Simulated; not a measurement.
# What HF and r²SCAN cost for GaSiHOF

GaSiHOF (SMILES O[Si][Ga][F]) has 5 atoms, and is taken here as neutral and with spin multiplicity 2. A run at the r²SCAN-D4/def2-SVP level (83 basis functions) finished in 5.1 s, on 1 thread of an Intel Xeon Platinum 8259CL (Cascade Lake).

Neighbour distances: Ga–Si 2.71 Å, Ga–F 1.88 Å, Si–O 1.66 Å, O–H 0.96 Å. Single points, computed with an electronic-structure code. Settings: unrestricted. Each run used 1 thread of an Intel Xeon Platinum 8259CL (Cascade Lake).

| Method | Basis | Energy (hartree) | Wall time | Notes |
| --- | --- | --- | --- | --- |
| r²SCAN-D4 | def2-SVP (83 functions) | −2389.44479 | 5.1 s | no search from other starts |
| HF | STO-3G (38 functions) | −2358.98833 | 18 s |  |

No ratio is drawn from the two times, since the runs differ in settings. ⟨S²⟩ of the unrestricted determinant reaches 1.10, against 0.75 for a pure spin state.

The r²SCAN-D4/def2-SVP run was launched with `dft run input.yaml --threads 1 --pin off --max-ram 2610MiB --events-out events.jsonl --progress --plain --runs-dir runs`.

Each time is the wall time of a single run on a host shared with other jobs, which makes it rough. The times of the program are those of a development build of December 2026. Unless noted, its times include a search for a lower state from other starts. Results belong to these settings; their convergence is not shown here.
